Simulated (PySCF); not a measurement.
# The cost of calculations on PbN3H6

PbN3H6 has 10 atoms, and is taken here with a charge of +1 and with spin multiplicity 1. A run at the PBE0 level (98 basis functions) took 6.4 s in PySCF, on 2 threads of an Arm Neoverse V1, building on an earlier run.

Neighbour distances: Pb–N 2.18 Å, N–H 1.03 Å. Single points with forces, run with PySCF 2.14.0. Settings: Pb def2-SVP with ECP60, N def2-SVP, H def2-SVP (98 functions); density fitting; started from an earlier run. Each one ran with 2 threads of an Arm Neoverse V1.

| Method | Energy (hartree) | HOMO–LUMO gap (eV) | Wall time |
| --- | --- | --- | --- |
| M06-L | −360.37787 | 2.68 | 9.6 s |
| TPSS | −360.24412 | 2.50 | 9.8 s |
| PBE0 | −360.06864 | 4.47 | 6.4 s |
| TPSSh | −360.21558 | 3.33 | 11 s |

No ratio to M06-L is drawn for PBE0 or TPSSh, because of a start from an earlier run.

The PBE0 run was launched with `OMP_NUM_THREADS=2 python run.py`.

Each time is the wall time of a single run on a host shared with other jobs, which makes it rough. Results belong to these settings; their convergence is not shown here.
